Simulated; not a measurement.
# How long does r²SCAN take for CH4ClFSi?

CH4ClFSi (SMILES FC[SiH2]Cl) has 8 atoms, and is taken here as neutral and with spin multiplicity 1. A run at the r²SCAN-D4/def2-SVP level (84 basis functions) needed 4.8 s, on 2 threads of an Intel Xeon at 2.5 GHz (Skylake/Cascade Lake).

Neighbour distances include: Si–Cl 2.01 Å, Si–C 1.92 Å, C–F 1.38 Å, Si–H 1.46 Å. Single points, computed with an electronic-structure code. Each one ran with 2 threads of an Intel Xeon at 2.5 GHz (Skylake/Cascade Lake).

| Method | Basis | Energy (hartree) | Wall time | Notes |
| --- | --- | --- | --- | --- |
| r²SCAN-D4 | def2-SVP (84 functions) | −889.60854 | 4.8 s | no search from other starts |
| HF | STO-3G (32 functions) | −878.00574 | 0.84 s |  |

No cost ratio is given, since the runs differ in settings.

The r²SCAN-D4/def2-SVP run was launched with `dft run input.yaml --threads 2 --pin off --max-ram 4350MiB --events-out events.jsonl --progress --plain --runs-dir runs`.

Each time is the wall time of a single run on a host shared with other jobs, which makes it rough. The times of the program are those of a development build of December 2026. Unless noted, its times include a search for a lower state from other starts. Results belong to these settings; their convergence is not shown here.
